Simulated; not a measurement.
Timings for HfCl3: PBE, CCSDT(Q) and more

HfCl3 has 4 atoms, and is taken here as neutral and with spin multiplicity 4, which need not be its ground state. A run at the CCSDT(Q)/def2-SVP level (86 basis functions) finished in 3.8 min, on one NVIDIA H100 GPU and 2 threads of an AMD EPYC 7R13 (Zen 3). Every run below took under five minutes.

Neighbour distances: Hf–Cl 2.34 to 2.54 Å. Single points, run with an electronic-structure code. Settings: def2-SVP (86 functions); unrestricted; core potential.

Method    Energy (hartree)  Correlation energy (hartree)  Wall time  Hardware                                            Notes
PBE       −1427.68201       –                             41 s       1 thread, AMD EPYC 7R13 (Zen 3)
revPBE    −1428.02280       –                             34 s       1 thread, AMD EPYC 7R13 (Zen 3)
r²SCAN    −1428.17191       –                             81 s       1 thread, AMD EPYC 7R13 (Zen 3)
HF        −1425.61901       –                             7.0 s      1 thread, AMD EPYC 7R13 (Zen 3)
B3LYP     −1428.28431       –                             30 s       1 thread, AMD EPYC 7R13 (Zen 3)
PBE0      −1427.76186       –                             30 s       1 thread, AMD EPYC 7R13 (Zen 3)
ωB97M-V   −1428.08069       –                             3.2 min    1 thread, AMD EPYC 7R13 (Zen 3)
B2PLYP    −1427.60740       –                             37 s       1 thread, AMD EPYC 7R13 (Zen 3)                     19 frozen orbitals
RPA@PBE   −1426.33218       −0.76007                      59 s       1 thread, AMD EPYC 7R13 (Zen 3)                     19 frozen orbitals
CCSD(T)   −1426.11588       −0.49687                      97 s       1 thread, AMD EPYC 7R13 (Zen 3)                     19 frozen orbitals
CCSDT(Q)  −1426.11824       −0.49922                      3.8 min    1 × NVIDIA H100 + 2 threads, AMD EPYC 7R13 (Zen 3)  19 frozen orbitals

No ratio to PBE is drawn for the higher levels, because of different hardware or searches for a lower state. CCSDT(Q) lies 2.36 millihartree below CCSD(T).

The CCSDT(Q) run was launched with:
    dft run in.yaml --threads 2 --pin off --events-out ev --progress --plain --max-ram 16896MiB --backend cuda --devices 0, --max-vram 18GiB

Times are wall-clock times, each measured once on a shared host, where other jobs can slow it. Other jobs may have used the GPU too. The program was a development build of December 2026, and later builds may differ in speed. Unless noted, its times include a search for a lower state from other starts. Results belong to these settings; their convergence is not shown here.
